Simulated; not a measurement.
# BaZr7O15 at 3 levels of theory: results, times and hardware

The system is a periodic cell of composition BaZr7O15. A relaxation of cell and atoms at the r²SCAN level (23 atoms, 2×4×4 k mesh) took 2.3 min, on 8 threads of an Intel Xeon 6975P-C (Granite Rapids). Every run below took under five minutes.

Starting cell: 23 atoms, space group P1, edges of 10.502, 5.035 and 5.063 Å, angles of 90°, 11.64 Å³ per atom. Relaxations of cell and atoms, run with an electronic-structure code. Settings: a 2×4×4 k mesh; no spin polarisation.

| Method | Basis | Relaxed volume (Å³/atom) | Gap (eV) | Wall time | Hardware |
| --- | --- | --- | --- | --- | --- |
| PBE | PAW (an earlier set), 420 eV | 12.73 | 3.58 | 3.1 min | 8 threads, Intel Xeon Platinum 8375C (Ice Lake) |
| PBEsol | PAW (an earlier set), 420 eV | 12.23 | 3.47 | 2.0 min | 8 threads, Intel Xeon Platinum 8375C (Ice Lake) |
| r²SCAN | PAW (an earlier set), 500 eV | 12.47 | 4.00 | 2.3 min | 8 threads, Intel Xeon 6975P-C (Granite Rapids) |

No ratio to PBE is drawn for r²SCAN, since the runs differ in hardware and settings.

The r²SCAN run was launched with `dft run input.yaml --threads 8 --pin off --max-ram 24576MiB --backend cpu --events-out ev --progress --plain --runs-dir out`.

Each time is the wall time of a single run on a shared host, where other jobs can slow it. The times of the program are those of a development build of December 2026. Gaps are read on the k mesh, which can miss the band edges. The results hold for the settings shown, and need not be converged.
